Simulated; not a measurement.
# Timings for C4H8N2: PBE, CCSD(T) and more

C4H8N2 (SMILES CC1(N)CC1=N) has 14 atoms, and is taken here as neutral and with spin multiplicity 1. A run at the CCSD(T)/def2-TZVPP level (298 basis functions) needed 5.0 min, on 4 threads of an AMD EPYC 9R45 (Zen 5). Every run below took under ten minutes.

Neighbour distances: C–N 1.26 to 1.44 Å, C–C 1.46 to 1.54 Å, N–H 1.01 to 1.02 Å, C–H 1.09 Å. Single points, run with an electronic-structure code. Each run used 4 threads of an AMD EPYC 9R45 (Zen 5).

| Method | Basis | Energy (hartree) | Correlation energy (hartree) | HOMO–LUMO gap (eV) | Dipole (D) | Wall time | Notes |
| --- | --- | --- | --- | --- | --- | --- | --- |
| PBE-D4 | def2-TZVPP (298 functions) | −266.44901 | – | 3.58 | 1.79 | 1.7 s | also forces |
| r²SCAN-D4 | def2-TZVPP (298 functions) | −266.62277 | – | 4.03 | 1.83 | 2.5 s | also forces |
| PBE0-D4 | def2-TZVPP (298 functions) | −266.47004 | – | 6.02 | – | 1.8 s |  |
| ωB97M-V | def2-TZVPP (298 functions) | −266.66131 | – | 10.52 | 1.80 | 6.0 s | also forces |
| ωB97X-V | def2-TZVPP (298 functions) | −266.69880 | – | 10.71 | – | 4.0 s |  |
| B2PLYP | def2-TZVPP (298 functions) | −266.54384 | – | – | – | 3.7 s | 6 frozen orbitals |
| MP2 | def2-QZVPP (582 functions) | −266.21250 | −1.14767 | – | – | 16 s | 6 frozen orbitals |
| CCSD(T) | def2-TZVPP (298 functions) | −266.21774 | −1.16511 | – | – | 5.0 min | 6 frozen orbitals |

On like hardware and at like settings, r²SCAN-D4/def2-TZVPP took about 1.4 times as long as PBE-D4/def2-TZVPP, and ωB97M-V/def2-TZVPP about 3.5 times. No ratio to PBE-D4/def2-TZVPP is drawn for the other higher levels, since the runs differ in settings.

The CCSD(T)/def2-TZVPP run was launched with `dft run in.yaml --threads 4 --pin off --events-out ev --progress --plain --max-ram 10444MiB`.

Times are wall-clock times, each measured once on a host shared with other jobs, which makes it rough. The program was a development build of December 2026, and later builds may differ in speed. Unless noted, its times include a search for a lower state from other starts. Results belong to these settings; their convergence is not shown here.
